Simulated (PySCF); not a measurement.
# How long does PBE0 take for C7H12BP?

C7H12BP (SMILES [BH3-][P+]1(C=C)C=CC=C1C) has 21 atoms, and is taken here as neutral and with spin multiplicity 1. An NMR calculation at the PBE0/pcSseg-1 level (220 basis functions) took 44 s in PySCF, on 1 thread of an Arm Neoverse V2. Every run below took under a minute.

Neighbour distances include: C–P 1.80 to 1.82 Å, B–P 1.92 Å, C–C 1.33 to 1.49 Å, C–H 1.09 to 1.10 Å. NMR calculations, run with PySCF 2.14.0 (with in-house routines). Settings: pcSseg-1 (220 functions); density fitting. Hardware for each run: 1 thread of an Arm Neoverse V2.
- PBE0 (continuum solvent, cyclohexane): 44 s; mean C shielding 57.4 ppm, mean H shielding 27.17 ppm, HOMO–LUMO gap 5.19 eV
- mPW1PW91: 42 s; mean C shielding 56.7 ppm, mean H shielding 27.25 ppm, HOMO–LUMO gap 5.20 eV

No cost ratio is given, since the runs differ in settings.

Times are wall-clock times, each measured once on a host shared with other jobs, which makes it rough. The results hold for the settings shown, and need not be converged.
